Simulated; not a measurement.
What r²SCAN and PBE0 cost for C5H7BO

C5H7BO (SMILES BC1(C#C)COC1) has 14 atoms, and is taken here as neutral and with spin multiplicity 3, which need not be its ground state. A run at the PBE0/def2-SVPD level (199 basis functions) took 10 s, on 2 threads of an Intel Xeon 6975P-C (Granite Rapids). Every run below took under a minute.

Neighbour distances include: C–O 1.43 Å, C–C 1.22 to 1.56 Å, B–C 1.58 Å, C–H 1.07 to 1.10 Å. Single point, computed with an electronic-structure code. Settings: def2-SVPD (199 functions); unrestricted. PBE0 took 10 s on 2 threads of an Intel Xeon 6975P-C (Granite Rapids). Result: energy −293.96647 hartree.

Another geometry was used too. Neighbour distances include: C–O 1.43 Å, C–C 1.20 to 1.55 Å, B–C 1.57 Å, C–H 1.05 to 1.10 Å. Single point, run with an electronic-structure code. Settings: def2-SVP (133 functions); unrestricted; no search from other starts. r²SCAN-D4 took 3.0 s on 2 threads of an Intel Xeon 6975P-C (Granite Rapids). Result: energy −294.12801 hartree.

The PBE0/def2-SVPD run was launched with:
    dft run input.yaml --threads 2 --pin off --max-ram 5220MiB --events-out events.jsonl --progress --plain --runs-dir runs

Times are wall-clock times, each measured once on a shared host, where other jobs can slow it. The times of the program are those of a development build of December 2026. Unless noted, its times include a search for a lower state from other starts. The results hold for the settings shown, and need not be converged.
